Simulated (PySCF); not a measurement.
# C6H14Ge: results and run times by method

C6H14Ge (SMILES CC[CH]1C[CH2][GeH]1[CH3]) has 21 atoms, and is taken here as neutral and with spin multiplicity 1. An NMR calculation at the PBE0/pcSseg-1 level (213 basis functions) finished in 41 s in PySCF, on 1 thread of an Arm Neoverse V1.

Neighbour distances: Ge–C 1.95 to 1.99 Å, C–C 1.52 to 1.55 Å, Ge–H 1.55 Å, C–H 1.10 to 1.11 Å. NMR calculations, computed with PySCF 2.14.0 (with in-house routines). Settings: pcSseg-1 (213 functions); density fitting. Hardware for each run: 1 thread of an Arm Neoverse V1.

| Method | Mean C shielding (ppm) | Mean H shielding (ppm) | HOMO–LUMO gap (eV) | Wall time | Notes |
| --- | --- | --- | --- | --- | --- |
| PBE | 156.1 | 29.72 | 6.28 | 56 s |  |
| PBE0 | 163.1 | 29.84 | 8.29 | 41 s | continuum solvent, methanol |

No cost ratio is given, since the runs differ in settings.

Times are wall-clock times, each measured once on a shared host, where other jobs can slow it. The results hold for the settings shown, and need not be converged.
